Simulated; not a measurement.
# SiAsPH: results and run times by method

SiAsPH (SMILES [Si-]1=P[AsH]1) has 4 atoms, and is taken here with a charge of −1 and with spin multiplicity 1. A run at the CCSD(T)/def2-SVPD level (94 basis functions) finished in 24 s, on 1 thread of an AMD EPYC (Zen 3). Every run below took under a minute.

Neighbour distances: As–P 2.39 Å, Si–As 2.48 Å, Si–P 2.13 Å, As–H 1.56 Å. Single points, run with an electronic-structure code. Hardware for each run: 1 thread of an AMD EPYC (Zen 3).
- PBE0 (def2-TZVPD, 149 functions; also forces): 17 s; energy −2866.87228 hartree, HOMO–LUMO gap 3.97 eV
- MP2 (def2-TZVPPD, 167 functions; 19 frozen orbitals): 19 s; energy −2865.02323 hartree, correlation energy −0.53562 hartree
- CCSD(T) (def2-SVPD, 94 functions; 19 frozen orbitals): 24 s; energy −2864.49965 hartree, correlation energy −0.50705 hartree

No ratio to PBE0/def2-TZVPD is drawn for MP2/def2-TZVPPD or CCSD(T)/def2-SVPD, since the runs differ in settings.

Another geometry was used too. Neighbour distances: As–P 2.27 Å, Si–As 2.36 Å, Si–P 2.16 Å, As–H 1.58 Å. Single point, run with an electronic-structure code. Settings: def2-SVPD (94 functions); no search from other starts. r²SCAN-D4 took 6.3 s on 1 thread of an AMD EPYC (Zen 3). Result: energy −2866.84754 hartree.

A busy host probably lengthened the run of r²SCAN-D4.

The CCSD(T)/def2-SVPD run was launched with `dft run input.yaml --threads 1 --pin off --max-ram 2610MiB --events-out events.jsonl --progress --plain --runs-dir runs`.

Each time is the wall time of a single run on a shared host, where other jobs can slow it. The program was a development build of December 2026, and later builds may differ in speed. Unless noted, its times include a search for a lower state from other starts. Results belong to these settings; their convergence is not shown here.
